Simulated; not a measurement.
What LDA and CCSD(T) cost for CH7AlGaN

CH7AlGaN (SMILES [CH3][AlH][NH][GaH2]) has 11 atoms, and is taken here as neutral and with spin multiplicity 1. A run at the CCSD(T)/def2-TZVPP level (250 basis functions) needed 2.5 min, on 4 threads of an Arm Neoverse V2. Every run below took under five minutes.

Neighbour distances include: Ga–N 1.84 Å, Al–N 1.79 Å, Al–C 1.95 Å, Ga–H 1.56 to 1.57 Å. Single points, run with an electronic-structure code. Each one ran with 4 threads of an Arm Neoverse V2.

Method     Basis                       Energy (hartree)  Correlation energy (hartree)  HOMO–LUMO gap (eV)  Dipole (D)  Wall time  Notes
LDA        def2-TZVPP (250 functions)  −2259.49568       –                             4.60                –           1.3 s
BLYP-D4    def2-TZVPP (250 functions)  −2264.48532       –                             4.64                –           2.4 s
B97M-V     def2-TZVPP (250 functions)  −2264.01748       –                             5.08                –           9.0 s
r²SCAN-D4  def2-TZVPP (250 functions)  −2264.35118       –                             5.27                0.21        5.5 s      also forces
HSE06-D4   def2-TZVPP (250 functions)  −2263.94949       –                             5.98                –           3.8 s
LC-ωPBE    def2-TZVPP (250 functions)  −2264.05486       –                             11.58               –           2.8 s
PBE0-D4    def2-TZVPP (250 functions)  −2263.96248       –                             6.75                –           3.4 s
B2PLYP     def2-TZVPP (250 functions)  −2263.87875       –                             –                   –           6.0 s      16 frozen orbitals
MP2        def2-QZVPP (483 functions)  −2262.69509       −0.98839                      –                   –           24 s       16 frozen orbitals
RPA@PBE    def2-TZVPP (250 functions)  −2262.77364       −1.18454                      –                   –           6.0 s      16 frozen orbitals
CCSD(T)    def2-TZVPP (250 functions)  −2262.42450       −0.77070                      –                   –           2.5 min    16 frozen orbitals

At the same numerical settings on the same kind of machine, B2PLYP/def2-TZVPP took about 4.6 times as long as LDA/def2-TZVPP, RPA@PBE/def2-TZVPP about 4.6 times and CCSD(T)/def2-TZVPP about 120 times. No ratio to LDA/def2-TZVPP is drawn for r²SCAN-D4/def2-TZVPP or MP2/def2-QZVPP, since the runs differ in settings.

The CCSD(T)/def2-TZVPP run was launched with:
    dft run in.yaml --threads 4 --pin off --events-out ev --progress --plain --max-ram 10444MiB

Each time is the wall time of a single run on a shared host, where other jobs can slow it. The times of the program are those of a development build of December 2026. Unless noted, its times include a search for a lower state from other starts. Results belong to these settings; their convergence is not shown here.
